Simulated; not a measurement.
# Timings for C2HFLi: r²SCAN, CCSD(T) and more

C2HFLi has 5 atoms, and is taken here with a charge of +1 and with spin multiplicity 1. A run at the CCSD(T)/def2-TZVPP level (126 basis functions) needed 18 s, on 1 thread of an Intel Xeon Platinum 8488C (Sapphire Rapids). Every run below took under a minute.

Neighbour distances: C–F 1.32 Å, C–C 1.21 Å, Li–F 1.86 Å, C–H 1.08 Å. Single points, computed with an electronic-structure code. Hardware for each run: 1 thread of an Intel Xeon Platinum 8488C (Sapphire Rapids).

| Method | Basis | Energy (hartree) | Correlation energy (hartree) | HOMO–LUMO gap (eV) | Wall time | Notes |
| --- | --- | --- | --- | --- | --- | --- |
| PBE0 | def2-TZVPD (140 functions) | −183.70441 | – | 6.94 | 3.9 s | also forces |
| CCSD(T) | def2-TZVPP (126 functions) | −183.58700 | −0.61590 | – | 18 s | 3 frozen orbitals |

No ratio is drawn from the two times, since the runs differ in settings.

Another geometry was used too. Neighbour distances: C–F 1.33 Å, C–C 1.19 Å, Li–F 1.74 Å, C–H 1.05 Å. Single point, run with an electronic-structure code. Settings: def2-SVP (56 functions); no search from other starts. r²SCAN-D4 took 3.9 s on 1 thread of an Intel Xeon Platinum 8488C (Sapphire Rapids). Result: energy −183.60803 hartree.

The CCSD(T)/def2-TZVPP run was launched with `dft run input.yaml --threads 1 --pin off --max-ram 2610MiB --events-out events.jsonl --progress --plain --runs-dir runs`.

Each time is the wall time of a single run on a shared host, where other jobs can slow it. The program was a development build of December 2026, and later builds may differ in speed. Unless noted, its times include a search for a lower state from other starts. Results belong to these settings; their convergence is not shown here.
